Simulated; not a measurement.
# What PBEsol and r²SCAN cost for SrSnI4

The system is a crystal of composition SrSnI4. A relaxation of cell and atoms at the r²SCAN+rVV10 level (6 atoms, 4×4×4 k mesh) took 1.9 min, on 2 threads of an Arm Neoverse V1.

Starting cell: 6 atoms, space group I-4, edges of 6.749 Å, angles of 110.4°, 110.4° and 107.6°, 39.41 Å³ per atom. Relaxation of cell and atoms, computed with an electronic-structure code. Settings: plane waves to 500 eV with PAW; a 4×4×4 k mesh; no spin polarisation. r²SCAN+rVV10 took 1.9 min on 2 threads of an Arm Neoverse V1. Result: relaxed volume 40.65 Å³/atom, gap 1.69 eV.

Starting cell: 6 atoms, space group P1, edges of 6.768, 6.682 and 6.819 Å, angles of 109.9°, 110.1° and 108.1°, 39.70 Å³ per atom. Relaxation of cell and atoms, run with an electronic-structure code. Settings: plane waves to 420 eV with PAW; a 4×4×4 k mesh; no spin polarisation. PBEsol took 6.2 min on 2 threads of an Arm Neoverse V2. Result: relaxed volume 45.83 Å³/atom, gap 1.29 eV.

The r²SCAN+rVV10 run was launched with `dft run input.yaml --threads 2 --pin off --max-ram 2211MiB --backend cpu --events-out ev --progress --plain --runs-dir out`.

Times are wall-clock times, each measured once on a shared host, where other jobs can slow it. The times of the program are those of a development build of December 2026. Gaps are read on the k mesh, which can miss the band edges. Results belong to these settings; their convergence is not shown here.
